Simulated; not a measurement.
# How long does r²SCAN take for BSiPH4F?

BSiPH4F has 8 atoms, and is taken here with a charge of +1 and with spin multiplicity 1. A run at the r²SCAN-D4/def2-SVP level (84 basis functions) took 0.62 s, on 2 threads of an Intel Xeon 6975P-C (Granite Rapids). Every run below took under ten seconds.

Neighbour distances include: Si–P 2.07 Å, B–F 1.33 Å, P–H 1.42 Å, Si–H 1.46 Å. No bond of normal length joins BH2F and SiPH2, which come within 2.39 Å. Single points, run with an electronic-structure code. Each run used 2 threads of an Intel Xeon 6975P-C (Granite Rapids).
- r²SCAN-D4 (def2-SVP, 84 functions; no search from other starts): 0.62 s; energy −757.19479 hartree, HOMO–LUMO gap 3.07 eV
- HF (STO-3G, 32 functions): 0.10 s; energy −747.00115 hartree

No cost ratio is given, since the runs differ in settings.

The r²SCAN-D4/def2-SVP run was launched with `dft run input.yaml --threads 2 --pin off --max-ram 4350MiB --events-out events.jsonl --progress --plain --runs-dir runs`.

Each time is the wall time of a single run on a host shared with other jobs, which makes it rough. The program was a development build of December 2026, and later builds may differ in speed. Unless noted, its times include a search for a lower state from other starts. The results hold for the settings shown, and need not be converged.
